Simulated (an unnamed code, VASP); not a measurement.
# Timings for Sr2CaReO6: PBE and r²SCAN

The system is a crystal of composition Sr2CaReO6. A run at the r²SCAN level (10 atoms, 4×4×4 k mesh) took 13 min in VASP, with 1 MPI rank on an Intel Xeon.

Cell: 10 atoms, space group Fm-3m, edges of 5.980 Å, angles of 60°, 15.12 Å³ per atom. Single points with forces, stress and populations, computed with VASP 6.6.1. Settings: a 4×4×4 k mesh. Each one ran with 1 MPI rank on an Intel Xeon.

| Method | Basis | Gap (eV) | Pressure (GPa) | Largest force (eV/Å) | Net moment (μB) | Wall time | Notes |
| --- | --- | --- | --- | --- | --- | --- | --- |
| PBE+U+SOC | PAW (Ca_sv, O, Re, Sr_sv), 600 eV | – | −5.4 | 0.177 | – | 8.8 min | U = 1.68 eV on Re; noncollinear spin |
| r²SCAN | PAW (Ca_sv, O, Re, Sr_sv), 660 eV | none | −8.9 | 0.491 | 0.98 | 13 min | spin-polarised; also fields on a grid |

No cost ratio is given, since the runs differ in settings. The time of r²SCAN includes a first step with PBE, which took 5.0 min.

Starting cell: 10 atoms, space group Fm-3m, edges of 5.776 Å, angles of 60°, 13.63 Å³ per atom. Relaxation of cell and atoms, run with the unnamed code. Further output: DOS, Bader charges, populations and fields on a grid. Settings: plane waves to 500 eV with PAW; a 7×7×7 k mesh; no spin polarisation; started from an earlier run; r²SCAN. Result: relaxed volume 13.92 Å³/atom, no gap.

Each step of the r²SCAN (VASP) run was launched with `mpirun -np 1 vasp_std > vasp.out`.

Times are wall-clock times, each measured once on a shared host, where other jobs can slow it. The unnamed code was a development build of December 2026. Results belong to these settings; their convergence is not shown here.
